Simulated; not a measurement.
# ZnH2O2 at 4 levels of theory: results, times and hardware

ZnH2O2 has 5 atoms, and is taken here with a charge of +1 and with spin multiplicity 2. A run at the CCSD(T)/def2-TZVPP level (154 basis functions) finished in 2.5 min, on 4 threads of an Intel Xeon at 2.5 GHz, building on an earlier run.

Neighbour distances: Zn–O 1.76 Å, O–H 0.96 Å. Single points, computed with an electronic-structure code. Settings: unrestricted. Each run used 4 threads of an Intel Xeon at 2.5 GHz.
- PBE-D4 (def2-TZVP, 122 functions; no search from other starts; started from an earlier run): 6.0 s; energy −1930.34622 hartree
- r²SCAN-D4 (def2-TZVP, 122 functions; no search from other starts; started from an earlier run): 11 s; energy −1930.67705 hartree
- PBE0-D4 (def2-TZVP, 122 functions): 15 s; energy −1930.34203 hartree
- CCSD(T) (def2-TZVPP, 154 functions; 11 frozen orbitals; no search from other starts; started from an earlier run): 2.5 min; energy −1929.36830 hartree, correlation energy −0.92558 hartree

No ratio to PBE-D4/def2-TZVP is drawn for r²SCAN-D4/def2-TZVP, PBE0-D4/def2-TZVP or CCSD(T)/def2-TZVPP, because of different settings or a start from an earlier run.

The CCSD(T)/def2-TZVPP run was launched with `dft run in.yaml --threads 4 --pin off --events-out ev --progress --plain --max-ram 3916MiB`.

Each time is the wall time of a single run on a host shared with other jobs, which makes it rough. The times of the program are those of a development build of December 2026. Unless noted, its times include a search for a lower state from other starts. The results hold for the settings shown, and need not be converged.
